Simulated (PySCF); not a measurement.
# C6H12OSi: results and run times by method

C6H12OSi (SMILES C=C(C)[SiH]1CCCO1) has 20 atoms, and is taken here as neutral and with spin multiplicity 1. An NMR calculation at the PBE0/pcSseg-1 level (203 basis functions) took 76 s in PySCF, on 1 thread of an Arm Neoverse N1. Every run below took under five minutes.

Neighbour distances include: Si–O 1.69 Å, Si–C 1.87 to 1.89 Å, C–O 1.41 Å, C–C 1.34 to 1.54 Å. NMR calculations, run with PySCF 2.14.0 (with in-house routines). Settings: pcSseg-1 (203 functions); density fitting. Each run used 1 thread of an Arm Neoverse N1.
- CAM-B3LYP: 87 s; mean C shielding 111.7 ppm, mean H shielding 28.45 ppm, HOMO–LUMO gap 9.78 eV
- PBE0 (continuum solvent, chloroform; also field gradients): 76 s; mean C shielding 114.4 ppm, mean H shielding 28.27 ppm, HOMO–LUMO gap 7.29 eV

No ratio is drawn from the two times, since the runs differ in settings.

Times are wall-clock times, each measured once on a host shared with other jobs, which makes it rough. Results belong to these settings; their convergence is not shown here.
